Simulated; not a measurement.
# Timings for Sr2CaI6: PBEsol and r²SCAN

The system is a crystal of composition Sr2CaI6. A relaxation of cell and atoms at the r²SCAN+rVV10 level (9 atoms, 4×4×4 k mesh) finished in 82 s, on 4 threads of an Arm Neoverse V1.

Starting cell: 9 atoms, space group Fm-3m, edges of 7.904 Å, angles of 60°, 38.79 Å³ per atom. Relaxation of cell and atoms, computed with an electronic-structure code. Further output: fields on a grid. Settings: plane waves to 500 eV with PAW; a 4×4×4 k mesh; no spin polarisation. r²SCAN+rVV10 took 82 s on 4 threads of an Arm Neoverse V1. Result: relaxed volume 40.13 Å³/atom, gap 2.18 eV.

Starting cell: 9 atoms, space group Fm-3m, edges of 8.364 Å, angles of 60°, 45.97 Å³ per atom. Relaxation of cell and atoms, computed with an electronic-structure code. Settings: plane waves to 420 eV with PAW; a 4×4×4 k mesh; no spin polarisation. PBEsol took 26 s on 4 threads of an Arm Neoverse V1. Result: relaxed volume 38.79 Å³/atom, gap 1.54 eV.

The r²SCAN+rVV10 run was launched with `dft run input.yaml --threads 4 --pin off --max-ram 4608MiB --backend cpu --events-out ev --progress --plain --runs-dir out`.

Times are wall-clock times, each measured once on a shared host, where other jobs can slow it. The times of the program are those of a development build of December 2026. Gaps are read on the k mesh, which can miss the band edges. Results belong to these settings; their convergence is not shown here.
